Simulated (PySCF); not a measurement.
# C3H12GeOSi at 2 levels of theory: results, times and hardware

C3H12GeOSi (SMILES COC[SiH2][CH2][GeH3]) has 18 atoms, and is taken here as neutral and with spin multiplicity 1. An NMR calculation at the PBE0/pcSseg-1 level (193 basis functions) needed 30 s in PySCF, on 1 thread of an Arm Neoverse V1. Every run below took under a minute.

Neighbour distances include: Ge–C 1.97 Å, Si–C 1.88 to 1.90 Å, C–O 1.39 to 1.40 Å, Ge–H 1.54 to 1.55 Å. NMR calculations, computed with PySCF 2.14.0 (with in-house routines). Settings: pcSseg-1 (193 functions); density fitting. Each one ran with 1 thread of an Arm Neoverse V1.
- KT3: 41 s; mean C shielding 144.6 ppm, mean H shielding 28.37 ppm, HOMO–LUMO gap 6.23 eV
- PBE0 (continuum solvent, tetrahydrofuran): 30 s; mean C shielding 147.7 ppm, mean H shielding 28.25 ppm, HOMO–LUMO gap 8.42 eV

No cost ratio is given, since the runs differ in settings.

Each time is the wall time of a single run on a shared host, where other jobs can slow it. Results belong to these settings; their convergence is not shown here.
